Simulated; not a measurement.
# The cost of calculations on Cu4O2

Cu4O2 has 6 atoms, and is taken here as neutral and with spin multiplicity 1. A run at the CCSD(T)/def2-SVP level (152 basis functions) finished in 50 s, on 4 threads of an Arm Neoverse V1, building on an earlier run.

Neighbour distances: Cu–Cu 2.29 to 2.72 Å, Cu–O 1.77 to 1.94 Å. Single points, run with an electronic-structure code. Settings: no search from other starts. Each run used 4 threads of an Arm Neoverse V1.

| Method | Basis | Energy (hartree) | Correlation energy (hartree) | HOMO–LUMO gap (eV) | Dipole (D) | Wall time | Notes |
| --- | --- | --- | --- | --- | --- | --- | --- |
| PBE-D4 | def2-TZVP (242 functions) | −6711.55904 | – | 0.44 | – | 4.7 s | started from an earlier run |
| r²SCAN-D4 | def2-TZVP (242 functions) | −6712.54160 | – | 0.70 | 5.40 | 13 s | started from an earlier run; also forces |
| HF | 6-31G (126 functions) | −6704.15215 | – | 7.36 | – | 2.8 s |  |
| BHLYP-D4 | def2-TZVP (242 functions) | −6712.27395 | – | 4.48 | – | 12 s | started from an earlier run |
| PBE0-D4 | def2-TZVP (242 functions) | −6711.48891 | – | 2.60 | – | 14 s | started from an earlier run |
| r²SCANh-D4 | def2-TZVP (242 functions) | −6712.42482 | – | 1.55 | – | 17 s | started from an earlier run |
| MP2 | def2-TZVP (242 functions) | −6707.76206 | −2.34119 | – | – | 16 s | 38 frozen orbitals; started from an earlier run |
| RPA@PBE | def2-TZVP (242 functions) | −6708.13332 | −2.96215 | – | – | 14 s | 38 frozen orbitals; started from an earlier run |
| CCSD(T) | def2-SVP (152 functions) | −6705.95744 | −1.64270 | – | – | 50 s | 38 frozen orbitals; started from an earlier run |

No ratio to PBE-D4/def2-TZVP is drawn for the higher levels, because of different settings or a start from an earlier run. The T1 diagnostic reaches 0.048, so coupled cluster is less dependable here than usual.

The CCSD(T)/def2-SVP run was launched with `dft run in.yaml --threads 4 --pin off --events-out ev --progress --plain --max-ram 4787MiB`.

Each time is the wall time of a single run on a host shared with other jobs, which makes it rough. The program was a development build of December 2026, and later builds may differ in speed. Results belong to these settings; their convergence is not shown here.
